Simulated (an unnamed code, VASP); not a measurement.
# The cost of calculations on CaIrN2

The system is a crystal of composition CaIrN2. A run at the HSE06 level (4 atoms, 5×5×5 k mesh) took 26 s in the unnamed code, on 2 threads of an Intel Xeon Platinum 8259CL (Cascade Lake).

Cell: 4 atoms, space group R-3m, edges of 5.359 Å, angles of 35.8°, 11.79 Å³ per atom. Single points with forces and stress, computed with the unnamed code. Settings: a 5×5×5 k mesh; no spin polarisation.
- PBE (plane waves to 420 eV with PAW): 1.2 s on 2 threads of an Arm Neoverse V1; no gap, pressure −1.7 GPa, largest force 0.110 eV/Å
- r²SCAN (plane waves to 500 eV with PAW; also DOS and fields on a grid): 4.6 s on 2 threads of an Intel Xeon Platinum 8259CL (Cascade Lake); no gap, pressure −5.4 GPa, largest force 0.087 eV/Å
- HSE06 (plane waves to 420 eV with PAW; also DOS): 26 s on 2 threads of an Intel Xeon Platinum 8259CL (Cascade Lake); no gap, pressure −9.0 GPa, largest force 0.379 eV/Å
- PBE0 (plane waves to 420 eV with PAW): 46 s on 2 threads of an Arm Neoverse V1; no gap, pressure −9.2 GPa, largest force 0.376 eV/Å

No ratio to PBE is drawn for r²SCAN, HSE06 or PBE0, because of different hardware or settings or possibly different loads on the hosts.

The starting cell is the same as above. Relaxations of cell and atoms, run with VASP 6.6.1. Settings: plane waves to 600 eV with PAW (Ca_sv, Ir, N); no spin polarisation.
- PBE-D3(BJ) (8×8×8 mesh): relaxed volume 11.44 Å³/atom, no gap
- r²SCAN+U (9×9×9 mesh; U = 3 eV on Ir): relaxed volume 11.55 Å³/atom, no gap

The HSE06 run was launched with `dft run input.yaml --threads 2 --pin off --max-ram 5632MiB --backend cpu --events-out ev --progress --plain --runs-dir out`.

Times are wall-clock times, each measured once on a shared host, where other jobs can slow it. The unnamed code was a development build of December 2026, and later builds may differ in speed. Results belong to these settings; their convergence is not shown here.
